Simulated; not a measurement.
How long does CCSD(T) take for CH4AlO?

CH4AlO has 7 atoms, and is taken here with a charge of −1 and with spin multiplicity 1. A run at the CCSD(T)/def2-TZVPPD level (193 basis functions) took 44 s, on 2 threads of an Arm Neoverse V2. Every run below took under a minute.

Neighbour distances include: Al–O 1.87 Å, C–O 1.54 Å, Al–H 1.72 Å, O–H 0.95 Å. Single points, run with an electronic-structure code. Settings: def2-TZVPPD (193 functions). Each one ran with 2 threads of an Arm Neoverse V2.

Method     Energy (hartree)  Correlation energy (hartree)  HOMO–LUMO gap (eV)  Wall time  Notes
PBE-D4     −357.87872        –                             –                   2.7 s
r²SCAN-D4  −358.05253        –                             –                   5.0 s
B3LYP-D4   −358.18870        –                             –                   3.0 s
PBE0-D4    −357.90170        –                             3.25                2.6 s
ωB97M-V    −358.08444        –                             –                   9.0 s
CCSD(T)    −357.49778        −0.56288                      –                   44 s       7 frozen orbitals

On like hardware and at like settings, r²SCAN-D4 took about 1.8 times as long as PBE-D4, ωB97M-V about 3.3 times and CCSD(T) about 16 times.

The CCSD(T) run was launched with:
    dft run in.yaml --threads 2 --pin off --events-out ev --progress --plain --max-ram 4352MiB

Times are wall-clock times, each measured once on a host shared with other jobs, which makes it rough. The program was a development build of December 2026, and later builds may differ in speed. Unless noted, its times include a search for a lower state from other starts. Results belong to these settings; their convergence is not shown here.
